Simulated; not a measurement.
# BGeNH: results and run times by method

BGeNH has 4 atoms, and is taken here as neutral and with spin multiplicity 6, which need not be its ground state. A run at the CCSD(T)/cc-pVDZ level (60 basis functions) finished in 36 s, on 1 thread of an Arm Neoverse V1. Every run below took under a minute.

Neighbour distances: B–Ge 1.97 Å, B–N 1.24 Å, N–H 0.99 Å. Single points, computed with an electronic-structure code. Each one ran with 1 thread of an Arm Neoverse V1.

| Method | Basis | Energy (hartree) | Correlation energy (hartree) | Dipole (D) | Wall time | Notes |
| --- | --- | --- | --- | --- | --- | --- |
| LDA | cc-pVDZ (60 functions) | −2152.90961 | – | – | 5.0 s | unrestricted |
| PBE | cc-pVDZ (60 functions) | −2156.40208 | – | – | 11 s | unrestricted |
| r²SCAN | cc-pVDZ (60 functions) | −2156.77653 | – | 3.06 | 21 s | unrestricted; also forces |
| HF | cc-pVDZ (60 functions) | −2154.78904 | – | – | 4.5 s | unrestricted |
| B3LYP | cc-pVDZ (60 functions) | −2156.86564 | – | – | 8.5 s | unrestricted |
| PBE0 | cc-pVDZ (60 functions) | −2156.46998 | – | 3.11 | 4.1 s | unrestricted; also forces |
| r²SCANh | cc-pVDZ (60 functions) | −2156.76813 | – | – | 20 s | unrestricted |
| B2PLYP | cc-pVDZ (60 functions) | −2156.31947 | – | – | 8.0 s | 16 frozen orbitals; unrestricted |
| MP2 | 6-31G (49 functions) | −2154.57384 | −0.12957 | – | 5.5 s | 16 frozen orbitals; restricted open-shell |
| RPA@PBE | cc-pVDZ (60 functions) | −2155.16997 | −0.41200 | – | 14 s | 16 frozen orbitals; unrestricted |
| SC-NEVPT2(5,7) | 6-31G (49 functions) | −2154.57393 | – | – | 7.5 s | frozen core; restricted open-shell; also forces |
| CCSD(T) | cc-pVDZ (60 functions) | −2155.05347 | −0.26443 | – | 36 s | 16 frozen orbitals; unrestricted; also forces |

No ratio to PBE/cc-pVDZ is drawn for the higher levels, because of different settings or searches for a lower state.

The CCSD(T)/cc-pVDZ run was launched with `dft run in.yaml --threads 1 --pin off --events-out ev --progress --plain --max-ram 2393MiB`.

Each time is the wall time of a single run on a host shared with other jobs, which makes it rough. The times of the program are those of a development build of December 2026. Unless noted, its times include a search for a lower state from other starts. Results belong to these settings; their convergence is not shown here.
